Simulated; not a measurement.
Timings for C2H7AlN2Si: PBE, CCSD(T) and more

C2H7AlN2Si (SMILES [CH3][Al]1[SiH2]N[C]1=N) has 13 atoms, and is taken here as neutral and with spin multiplicity 1. A run at the CCSD(T)/def2-TZVPP level (306 basis functions) took 16 min, on 4 threads of an Arm Neoverse V2.

Neighbour distances include: Al–Si 2.43 Å, Si–N 1.76 Å, Al–C 1.94 to 2.01 Å, C–N 1.27 to 1.40 Å. Single points, computed with an electronic-structure code. Each run used 4 threads of an Arm Neoverse V2.

Method     Basis                       Energy (hartree)  Correlation energy (hartree)  HOMO–LUMO gap (eV)  Dipole (D)  Wall time  Notes
PBE-D4     def2-TZVPP (306 functions)  −721.43245        –                             2.44                3.08        3.7 s      also forces
r²SCAN-D4  def2-TZVPP (306 functions)  −721.78285        –                             2.83                3.19        7.0 s      also forces
PBE0-D4    def2-TZVPP (306 functions)  −721.49242        –                             4.41                –           4.6 s
ωB97M-V    def2-TZVPP (306 functions)  −721.82530        –                             8.26                3.46        17 s       also forces
ωB97X-V    def2-TZVPP (306 functions)  −721.79676        –                             8.64                –           11 s
B2PLYP     def2-TZVPP (306 functions)  −721.54520        –                             –                   –           8.5 s      14 frozen orbitals
MP2        def2-QZVPP (578 functions)  −720.66661        −0.99644                      –                   –           38 s       14 frozen orbitals
CCSD(T)    def2-TZVPP (306 functions)  −720.66854        −1.02295                      –                   –           16 min     14 frozen orbitals

On like hardware and at like settings, r²SCAN-D4/def2-TZVPP took about 1.9 times as long as PBE-D4/def2-TZVPP, and ωB97M-V/def2-TZVPP about 4.5 times. No ratio to PBE-D4/def2-TZVPP is drawn for the other higher levels, since the runs differ in settings.

The CCSD(T)/def2-TZVPP run was launched with:
    dft run in.yaml --threads 4 --pin off --events-out ev --progress --plain --max-ram 10444MiB

Each time is the wall time of a single run on a host shared with other jobs, which makes it rough. The program was a development build of December 2026, and later builds may differ in speed. Unless noted, its times include a search for a lower state from other starts. Results belong to these settings; their convergence is not shown here.
